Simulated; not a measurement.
# Ti4Mo at 2 levels of theory: results, times and hardware

The system is a crystal of composition Ti4Mo. A run at the r²SCAN level (5 atoms, 10×10×10 k mesh) needed 26 s, on 1 thread of an Intel Xeon 6975P-C (Granite Rapids). Every run below took under five minutes.

Cell: 5 atoms, space group I4/m, edges of 5.375 Å, angles of 95.1°, 95.1° and 145.2°, 16.89 Å³ per atom. Single points with forces and stress, computed with an electronic-structure code. Settings: a 10×10×10 k mesh; no spin polarisation. Each one ran with 1 thread of an Intel Xeon 6975P-C (Granite Rapids).
- PBE (plane waves to 420 eV with PAW; also bands on a path, DOS, Bader charges, populations and fields on a grid): 60 s; no gap, pressure 0.0 GPa, largest force 0.002 eV/Å
- r²SCAN (plane waves to 500 eV with PAW): 26 s; no gap, pressure −1.0 GPa, largest force 0.150 eV/Å

No ratio is drawn from the two times, since the runs differ in settings.

The r²SCAN run was launched with `dft run input.yaml --threads 1 --pin off --max-ram 2560MiB --backend cpu --events-out ev --progress --plain --runs-dir out`.

Each time is the wall time of a single run on a shared host, where other jobs can slow it. The program was a development build of December 2026, and later builds may differ in speed. Results belong to these settings; their convergence is not shown here.
